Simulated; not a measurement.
# CH8AlBSi: results and run times by method

CH8AlBSi (SMILES B[CH]([AlH2])[SiH3]) has 12 atoms, and is taken here as neutral and with spin multiplicity 1. A geometry optimisation at the r²SCAN-D4/6-31G* level (84 basis functions) needed 61 s, on 2 threads of an Intel Xeon Platinum 8488C (Sapphire Rapids). Every run below took under five minutes.

Neighbour distances at the start include: Si–C 1.91 Å, Al–C 1.98 Å, B–C 1.53 Å, Si–H 1.40 to 1.50 Å. Geometry optimisations, run with an electronic-structure code.
- PBE-D4 (def2-SVP, 104 functions): 53 s on 2 threads of an Arm Neoverse V2; energy −599.04488 hartree, dipole 1.82 D
- r²SCAN-D4 (6-31G*, 84 functions): 61 s on 2 threads of an Intel Xeon Platinum 8488C (Sapphire Rapids); energy −599.52554 hartree, dipole 1.66 D

No ratio is drawn from the two times, since the runs differ in hardware and settings.

The r²SCAN-D4/6-31G* run was launched with `dft run input.yaml --threads 2 --pin off --max-ram 3072MiB --backend cpu --events-out ev --progress --plain --runs-dir out`.

Times are wall-clock times, each measured once on a shared host, where other jobs can slow it. The program was a development build of December 2026, and later builds may differ in speed. Unless noted, its times include a search for a lower state from other starts. The results hold for the settings shown, and need not be converged.
